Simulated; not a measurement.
Timings for BN5H6: HF and r²SCAN

BN5H6 (SMILES [H]N=[NH+][B-](N)=NN) has 12 atoms, and is taken here as neutral and with spin multiplicity 1. A run at the r²SCAN-D4/def2-SVP level (114 basis functions) finished in 1.3 s, on 2 threads of an Intel Xeon Platinum 8488C (Sapphire Rapids).

Neighbour distances: N–N 1.29 to 1.34 Å, B–N 1.38 to 1.48 Å, N–H 1.00 to 1.03 Å. Single points, computed with an electronic-structure code. Each run used 2 threads of an Intel Xeon Platinum 8488C (Sapphire Rapids).

Method     Basis                     Energy (hartree)  Wall time  Notes
r²SCAN-D4  def2-SVP (114 functions)  −301.78495        1.3 s      no search from other starts
HF         STO-3G (36 functions)     −296.41140        0.18 s

No cost ratio is given, since the runs differ in settings.

The r²SCAN-D4/def2-SVP run was launched with:
    dft run input.yaml --threads 2 --pin off --max-ram 4350MiB --events-out events.jsonl --progress --plain --runs-dir runs

Times are wall-clock times, each measured once on a host shared with other jobs, which makes it rough. The program was a development build of December 2026, and later builds may differ in speed. Unless noted, its times include a search for a lower state from other starts. The results hold for the settings shown, and need not be converged.
